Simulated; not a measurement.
TiZnN3 at 2 levels of theory: results, times and hardware

The system is a crystal of composition TiZnN3. A run at the r²SCAN level (5 atoms, 10×10×6 k mesh) took 7.0 s, on 1 thread of an Intel Xeon 6975P-C (Granite Rapids). Every run below took under a minute.

Starting cell: 5 atoms, space group P4/mmm, edges of 3.030, 3.030 and 5.381 Å, angles of 90°, 9.88 Å³ per atom. Relaxation of cell and atoms, run with an electronic-structure code. Settings: plane waves to 420 eV with PAW; a 10×10×6 k mesh; no spin polarisation. PBE took 15 s on 1 thread of an Intel Xeon 6975P-C (Granite Rapids). Result: relaxed volume 9.87 Å³/atom, no gap.

Another cell: 5 atoms, space group P4/mmm, edges of 3.028, 3.028 and 5.380 Å, angles of 90°, 9.87 Å³ per atom. Single point with forces and stress, computed with an electronic-structure code. Settings: plane waves to 500 eV with PAW; a 10×10×6 k mesh; no spin polarisation. r²SCAN took 7.0 s on 1 thread of an Intel Xeon 6975P-C (Granite Rapids). Result: no gap, pressure −5.0 GPa, largest force 0.093 eV/Å.

The r²SCAN run was launched with:
    dft run input.yaml --threads 1 --pin off --max-ram 2560MiB --backend cpu --events-out ev --progress --plain --runs-dir out

Times are wall-clock times, each measured once on a host shared with other jobs, which makes it rough. The times of the program are those of a development build of December 2026. The results hold for the settings shown, and need not be converged.
